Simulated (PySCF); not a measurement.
# C8H11ClO2Si: results and run times by method

C8H11ClO2Si (SMILES C[Si](C)(C)c1occc(=O)c1Cl) has 23 atoms, and is taken here as neutral and with spin multiplicity 1. An NMR calculation at the PBE0/6-31G* level (198 basis functions) took 46 s in PySCF, on 1 thread of an Intel Xeon 6975P-C (Granite Rapids). Every run below took under five minutes.

Neighbour distances include: C–Cl 1.71 Å, Si–C 1.90 to 1.92 Å, C–O 1.22 to 1.35 Å, C–C 1.34 to 1.47 Å. NMR calculation, run with PySCF 2.14.0 (with in-house routines). Settings: 6-31G* (198 functions); density fitting. PBE0 took 46 s on 1 thread of an Intel Xeon 6975P-C (Granite Rapids). Result: mean C shielding 106.6 ppm, mean H shielding 30.87 ppm, HOMO–LUMO gap 5.84 eV.

Another geometry was used too. Neighbour distances include: C–Cl 1.72 Å, Si–C 1.91 to 1.92 Å, C–O 1.22 to 1.37 Å, C–C 1.35 to 1.47 Å. NMR calculation, run with PySCF 2.14.0 (with in-house routines). Settings: 6-31G* (198 functions); density fitting. revPBE took 69 s on 1 thread of an Intel Xeon 6975P-C (Granite Rapids). Result: mean C shielding 104.0 ppm, mean H shielding 30.69 ppm, HOMO–LUMO gap 3.25 eV.

Each time is the wall time of a single run on a shared host, where other jobs can slow it. Results belong to these settings; their convergence is not shown here.
